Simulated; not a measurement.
# The cost of calculations on NdCuO2

The system is a crystal of composition NdCuO2. A run at the r²SCAN+U level (4 atoms, 6×6×6 k mesh) finished in 3.9 min, on 2 threads of an Intel Xeon at 2.7 GHz.

Cell: 4 atoms, space group R-3m, edges of 6.685 Å, angles of 30.4°, 16.99 Å³ per atom. Single points with forces and stress, run with an electronic-structure code.

| Method | Basis | k mesh | Gap (eV) | Pressure (GPa) | Largest force (eV/Å) | Net moment (μB) | Wall time | Hardware | Notes |
| --- | --- | --- | --- | --- | --- | --- | --- | --- | --- |
| PBE+U | PAW, 420 eV | 6×6×6 | none | −8.2 | 0.965 | – | 4.8 s | 4 threads, Arm Neoverse V2 | U = 4 eV on Nd; no spin polarisation; also populations |
| PBEsol+U | PAW, 420 eV | 10×10×10 | none | −9.6 | 0.016 | – | 16 s | 4 threads, Arm Neoverse V2 | U = 6 eV on Nd; no spin polarisation; also populations |
| r²SCAN+U | PAW, 500 eV | 6×6×6 | 0.87 | −7.6 | – | 3.00 | 3.9 min | 2 threads, Intel Xeon at 2.7 GHz | U = 2 eV on Cu, 2 eV on Nd; spin-polarised |

No ratio to PBE+U is drawn for r²SCAN+U, since the runs differ in hardware and settings.

The r²SCAN+U run was launched with `dft run input.yaml --threads 2 --pin off --max-ram 5632MiB --backend cpu --events-out ev --progress --plain --runs-dir out`.

Each time is the wall time of a single run on a host shared with other jobs, which makes it rough. The program was a development build of December 2026, and later builds may differ in speed. With spin, its times can include a search for a lower state. Gaps are read on the k mesh, which can miss the band edges. Some runs may not have reached the lowest state. Results belong to these settings; their convergence is not shown here.
